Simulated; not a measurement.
# C2HGeSi: results and run times by method

C2HGeSi (SMILES [Si]#C[CH]=[Ge]) has 5 atoms, and is taken here as neutral and with spin multiplicity 2. A run at the r²SCAN-D4/def2-SVP level (83 basis functions) finished in 2.7 s, on 1 thread of an Intel Xeon 6975P-C (Granite Rapids). Every run below took under ten seconds.

Neighbour distances: Ge–C 1.91 Å, Si–C 1.73 Å, C–C 1.34 Å, C–H 1.11 Å. Single points, computed with an electronic-structure code. Settings: unrestricted. Hardware for each run: 1 thread of an Intel Xeon 6975P-C (Granite Rapids).

| Method | Basis | Energy (hartree) | Wall time | Notes |
| --- | --- | --- | --- | --- |
| r²SCAN-D4 | def2-SVP (83 functions) | −2442.65882 | 2.7 s | no search from other starts |
| HF | STO-3G (38 functions) | −2412.53946 | 2.4 s |  |

No ratio is drawn from the two times, since the runs differ in settings. ⟨S²⟩ of the unrestricted determinant reaches 1.74, against 0.75 for a pure spin state.

The r²SCAN-D4/def2-SVP run was launched with `dft run input.yaml --threads 1 --pin off --max-ram 2610MiB --events-out events.jsonl --progress --plain --runs-dir runs`.

Each time is the wall time of a single run on a shared host, where other jobs can slow it. The program was a development build of December 2026, and later builds may differ in speed. Unless noted, its times include a search for a lower state from other starts. Results belong to these settings; their convergence is not shown here.
